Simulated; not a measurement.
# BSiNH6Cl2: results and run times by method

BSiNH6Cl2 has 11 atoms, and is taken here as neutral and with spin multiplicity 1. A geometry optimisation at the r²SCAN-D4/6-31G* level (99 basis functions) took 46 s, on 4 threads of an Arm Neoverse V1. Every run below took under a minute.

Neighbour distances at the start: B–Cl 1.77 Å, B–Si 1.97 Å, Si–H 1.49 to 1.50 Å, N–H 1.02 to 1.04 Å. No bond of normal length joins BSiH3Cl2 and NH3, which come within 2.40 Å. Geometry optimisation, computed with an electronic-structure code. Settings: 6-31G* (99 functions). r²SCAN-D4 took 46 s on 4 threads of an Arm Neoverse V1. Result: energy −1293.01490 hartree, dipole 6.37 D.

Neighbour distances at the start: B–Cl 1.77 to 1.78 Å, B–Si 1.97 Å, Si–H 1.50 to 1.51 Å, N–H 1.03 to 1.04 Å. No bond of normal length joins BSiH3Cl2 and NH3, which come within 2.34 Å. Geometry optimisation, computed with an electronic-structure code. Settings: 6-31G* (99 functions). PBE-D4 took 16 s on 2 threads of an Intel Xeon 6975P-C (Granite Rapids). Result: energy −1292.51234 hartree, dipole 6.27 D.

The r²SCAN-D4 run was launched with `dft run input.yaml --threads 4 --pin off --max-ram 5120MiB --backend cpu --events-out ev --progress --plain --runs-dir out`.

Times are wall-clock times, each measured once on a host shared with other jobs, which makes it rough. The times of the program are those of a development build of December 2026. Unless noted, its times include a search for a lower state from other starts. The results hold for the settings shown, and need not be converged.
